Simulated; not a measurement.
# Ge7Si at 2 levels of theory: results, times and hardware

The system is a crystal of composition Ge7Si. A run at the r²SCAN level (16 atoms, 6×6×6 k mesh) needed 2.4 min, on 1 thread of an Intel Xeon Platinum 8259CL (Cascade Lake). Every run below took under five minutes.

Cell: 16 atoms, space group R-3m, edges of 8.087 Å, angles of 60°, 23.38 Å³ per atom. Single points with forces and stress, computed with an electronic-structure code. Settings: no spin polarisation. Each run used 1 thread of an Intel Xeon Platinum 8259CL (Cascade Lake).
- PBE (plane waves to 420 eV with PAW; 3×3×3 mesh): 19 s; no gap, pressure 0.1 GPa, largest force 0.010 eV/Å
- r²SCAN (plane waves to 500 eV with PAW; 6×6×6 mesh): 2.4 min; gap 0.31 eV, pressure −2.8 GPa, largest force 0.073 eV/Å

No cost ratio is given, since the runs differ in settings.

The r²SCAN run was launched with `dft run input.yaml --threads 1 --pin off --max-ram 2560MiB --backend cpu --events-out ev --progress --plain --runs-dir out`.

Times are wall-clock times, each measured once on a shared host, where other jobs can slow it. The program was a development build of December 2026, and later builds may differ in speed. Gaps are read on the k mesh, which can miss the band edges. Results belong to these settings; their convergence is not shown here.
